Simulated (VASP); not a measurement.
# What PBE and PBE0 cost for SnSi11O23

The system is a supercell of composition SnSi11O23. A run at the PBE0 level (35 atoms, 1×1×1 k mesh) needed 5.5 min in VASP, with 1 MPI rank on an Intel Xeon.

Cell: 35 atoms, edges of 7.454, 7.454 and 10.042 Å, angles of 70.3°, 70.3° and 71.4°, 13.75 Å³ per atom. Single points with forces and stress, run with VASP 6.6.1. Settings: plane waves to 520 eV with PAW (O, Si, Sn_d); a 1×1×1 k mesh; no spin polarisation. Each run used 1 MPI rank on an Intel Xeon.

| Method | Gap (eV) | Pressure (GPa) | Largest force (eV/Å) | Wall time | Notes |
| --- | --- | --- | --- | --- | --- |
| PBE | 4.94 | 0.4 | 0.074 | 2.0 min |  |
| PBE0 | 7.38 | −5.2 | 0.499 | 5.5 min | PRECFOCK = Fast |

No ratio is drawn from the two times, because of possibly different loads on the hosts. From PBE to PBE0 the gap goes from 4.94 to 7.38 eV. The time of PBE0 includes a first step with PBE, which took 91 s.

Each step of the PBE0 run was launched with `mpirun -np 1 vasp_gam > vasp.out`.

Times are wall-clock times, each measured once on a shared host, where other jobs can slow it. Gaps lie between the cell's highest filled and lowest empty level on the k mesh. The 1×1×1 mesh is coarse, and a denser one would cost more. Results belong to these settings; their convergence is not shown here.
